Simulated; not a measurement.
What r²SCAN and CCSD(T) cost for C2H11ClSi3

C2H11ClSi3 (SMILES C[Si](C)([SiH3])[SiH2]Cl) has 17 atoms, and is taken here as neutral and with spin multiplicity 1. A run at the CCSD(T)/def2-SVP level (155 basis functions) took 29 s, on 4 threads of an Arm Neoverse V1.

Neighbour distances include: Si–Cl 2.11 Å, Si–Si 2.34 to 2.35 Å, Si–C 1.89 Å, Si–H 1.49 to 1.50 Å. Single points, run with an electronic-structure code. Each run used 4 threads of an Arm Neoverse V1.

Method   Basis                       Energy (hartree)  Correlation energy (hartree)  Wall time  Notes
MP2      def2-TZVPP (384 functions)  −1409.50492       −0.92293                      13 s       22 frozen orbitals
CCSD(T)  def2-SVP (155 functions)    −1408.87184       −0.84344                      29 s       22 frozen orbitals

No cost ratio is given, since the runs differ in settings.

Another geometry was used too. Neighbour distances include: Si–Cl 2.03 Å, Si–Si 2.33 to 2.34 Å, Si–C 1.92 Å, Si–H 1.47 Å. Single point, run with an electronic-structure code. Settings: def2-SVP (155 functions); no search from other starts. r²SCAN-D4 took 2.6 s on 4 threads of an Arm Neoverse V1. Result: energy −1410.93579 hartree.

The CCSD(T)/def2-SVP run was launched with:
    dft run input.yaml --threads 4 --pin off --max-ram 7830MiB --events-out events.jsonl --progress --plain --runs-dir runs

Each time is the wall time of a single run on a shared host, where other jobs can slow it. The program was a development build of December 2026, and later builds may differ in speed. Unless noted, its times include a search for a lower state from other starts. The results hold for the settings shown, and need not be converged.
